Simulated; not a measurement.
# Mg2Al4O8 at 7 levels of theory: results, times and hardware

Mg2Al4O8 has 14 atoms, and is taken here as neutral and with spin multiplicity 1. A run at the RPA@PBE/def2-SVP level (220 basis functions) needed 6.5 s, on 6 threads of an Intel Xeon at 2.7 GHz, building on an earlier run. Every run below took under a minute.

Neighbour distances include: Al–Al 2.51 to 2.94 Å, Mg–Al 2.55 to 3.26 Å, Mg–Mg 2.99 Å, Al–O 1.71 to 2.00 Å. Single points, computed with an electronic-structure code. Settings: no search from other starts. Each one ran with 6 threads of an Intel Xeon at 2.7 GHz.

| Method | Basis | Energy (hartree) | Correlation energy (hartree) | HOMO–LUMO gap (eV) | Wall time | Notes |
| --- | --- | --- | --- | --- | --- | --- |
| PBE-D4 | def2-SVP (220 functions) | −1970.20156 | – | 2.52 | 4.2 s | started from an earlier run |
| r²SCAN-D4 | def2-TZVP (460 functions) | −1972.40784 | – | 3.22 | 17 s | started from an earlier run |
| HF | 6-31G (150 functions) | −1966.20298 | – | 11.47 | 2.5 s |  |
| B3LYP-D4 | 6-31G (150 functions) | −1972.24938 | – | 4.14 | 4.1 s |  |
| PBE0-D4 | def2-SVP (220 functions) | −1970.29981 | – | 4.86 | 7.0 s | started from an earlier run |
| MP2 | def2-SVP (220 functions) | −1967.45997 | −1.79368 | – | 5.5 s | 30 frozen orbitals; started from an earlier run |
| RPA@PBE | def2-SVP (220 functions) | −1968.13098 | −2.62730 | – | 6.5 s | 30 frozen orbitals; started from an earlier run |

On like hardware and at like settings, B3LYP-D4/6-31G took about 1.6 times as long as HF/6-31G. No ratio to HF/6-31G is drawn for PBE0-D4/def2-SVP, MP2/def2-SVP or RPA@PBE/def2-SVP, since the runs differ in settings.

The RPA@PBE/def2-SVP run was launched with `dft run in.yaml --threads 6 --pin off --events-out ev --progress --plain --max-ram 7833MiB`.

Each time is the wall time of a single run on a shared host, where other jobs can slow it. The times of the program are those of a development build of December 2026. Results belong to these settings; their convergence is not shown here.
